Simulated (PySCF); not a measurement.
Timings for C5H10Se: ωB97X and PBE0

C5H10Se (SMILES C=CCC(C)[SeH]) has 16 atoms, and is taken here as neutral and with spin multiplicity 1. An NMR calculation at the PBE0/pcSseg-1 level (176 basis functions) needed 21 s in PySCF, on 1 thread of an Arm Neoverse V2.

Neighbour distances: C–Se 2.01 Å, C–C 1.32 to 1.53 Å, Se–H 1.44 Å, C–H 1.08 to 1.10 Å. NMR calculations with field gradients, computed with PySCF 2.14.0 (with in-house routines). Settings: pcSseg-1 (176 functions); density fitting. Hardware for each run: 1 thread of an Arm Neoverse V2.

Method  Mean C shielding (ppm)  Mean H shielding (ppm)  HOMO–LUMO gap (eV)  Wall time  Notes
PBE0    107.7                   28.60                   6.57                21 s
ωB97X   111.4                   28.65                   11.20               30 s       continuum solvent, chloroform

No ratio is drawn from the two times, since the runs differ in settings.

Times are wall-clock times, each measured once on a host shared with other jobs, which makes it rough. Results belong to these settings; their convergence is not shown here.
